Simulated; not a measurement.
# Timings for C3H4F3: HF and r²SCAN

C3H4F3 (SMILES FC[CH+]C(F)F) has 10 atoms, and is taken here with a charge of +1 and with spin multiplicity 1. A run at the r²SCAN-D4/def2-SVP level (104 basis functions) needed 1.5 s, on 2 threads of an Intel Xeon Platinum 8488C (Sapphire Rapids).

Neighbour distances: C–F 1.33 to 1.34 Å, C–C 1.42 to 1.47 Å, C–H 1.09 to 1.13 Å. Single points, run with an electronic-structure code. Each run used 2 threads of an Intel Xeon Platinum 8488C (Sapphire Rapids).
- r²SCAN-D4 (def2-SVP, 104 functions; no search from other starts): 1.5 s; energy −415.33528 hartree, HOMO–LUMO gap 2.89 eV
- HF (STO-3G, 34 functions): 0.20 s; energy −408.31162 hartree

No ratio is drawn from the two times, since the runs differ in settings.

The r²SCAN-D4/def2-SVP run was launched with `dft run input.yaml --threads 2 --pin off --max-ram 4350MiB --events-out events.jsonl --progress --plain --runs-dir runs`.

Each time is the wall time of a single run on a shared host, where other jobs can slow it. The times of the program are those of a development build of December 2026. Unless noted, its times include a search for a lower state from other starts. The results hold for the settings shown, and need not be converged.
